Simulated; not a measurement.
# What HF and r²SCAN cost for GaAlSiH3OCl

GaAlSiH3OCl has 8 atoms, and is taken here as neutral and with spin multiplicity 1. A run at the r²SCAN-D4/def2-SVP level (115 basis functions) needed 3.6 s, on 2 threads of an AMD EPYC 7R43 (Zen 3).

Neighbour distances include: Ga–Cl 2.17 Å, Ga–Si 2.88 Å, Ga–Al 2.79 Å, Si–O 1.64 Å. Single points, computed with an electronic-structure code. Hardware for each run: 2 threads of an AMD EPYC 7R43 (Zen 3).
- r²SCAN-D4 (def2-SVP, 115 functions; no search from other starts): 3.6 s; energy −2993.33873 hartree, HOMO–LUMO gap 2.53 eV
- HF (STO-3G, 53 functions): 2.8 s; energy −2955.69205 hartree

No cost ratio is given, since the runs differ in settings.

The r²SCAN-D4/def2-SVP run was launched with `dft run input.yaml --threads 2 --pin off --max-ram 4350MiB --events-out events.jsonl --progress --plain --runs-dir runs`.

Times are wall-clock times, each measured once on a host shared with other jobs, which makes it rough. The program was a development build of December 2026, and later builds may differ in speed. Unless noted, its times include a search for a lower state from other starts. The results hold for the settings shown, and need not be converged.
